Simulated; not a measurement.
How long does PBE0 take for C7H21CuN3PS?

C7H21CuN3PS has 34 atoms, and is taken here with a charge of +1 and with spin multiplicity 2. A run at the PBE0-D4/def2-SVP level (312 basis functions) took 31 s, on 6 threads of an Intel Xeon at 2.7 GHz. Every run below took under a minute.

Neighbour distances include: Cu–S 2.14 Å, Cu–P 2.17 Å, P–N 1.70 to 1.73 Å, C–S 1.84 Å. Single points, run with an electronic-structure code. Settings: def2-SVP (312 functions); unrestricted; no search from other starts. Hardware for each run: 6 threads of an Intel Xeon at 2.7 GHz.

Method   Energy (hartree)  Wall time  Notes
PBE-D4   −2821.60330       15 s       started from an earlier run
PBE0-D4  −2821.72165       31 s

No cost ratio is given, since the runs differ in settings.

The PBE0-D4 run was launched with:
    dft run in.yaml --threads 6 --pin off --events-out ev --progress --plain --max-ram 7833MiB

Times are wall-clock times, each measured once on a host shared with other jobs, which makes it rough. The program was a development build of December 2026, and later builds may differ in speed. Results belong to these settings; their convergence is not shown here.
